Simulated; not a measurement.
# What HF and r²SCAN cost for C5H9FS

C5H9FS (SMILES CCC1SCC1F) has 16 atoms, and is taken here as neutral and with spin multiplicity 1. A run at the r²SCAN-D4/def2-SVP level (147 basis functions) took 1.8 s, on 4 threads of an Arm Neoverse V1. Every run below took under ten seconds.

Neighbour distances: C–S 1.83 to 1.85 Å, C–F 1.37 Å, C–C 1.51 to 1.53 Å, C–H 1.09 to 1.10 Å. Single points, run with an electronic-structure code. Hardware for each run: 4 threads of an Arm Neoverse V1.
- r²SCAN-D4 (def2-SVP, 147 functions; no search from other starts): 1.8 s; energy −693.42943 hartree
- HF (STO-3G, 48 functions): 0.20 s; energy −683.49410 hartree

No cost ratio is given, since the runs differ in settings.

The r²SCAN-D4/def2-SVP run was launched with `dft run input.yaml --threads 4 --pin off --max-ram 7830MiB --events-out events.jsonl --progress --plain --runs-dir runs`.

Times are wall-clock times, each measured once on a shared host, where other jobs can slow it. The times of the program are those of a development build of December 2026. Unless noted, its times include a search for a lower state from other starts. Results belong to these settings; their convergence is not shown here.
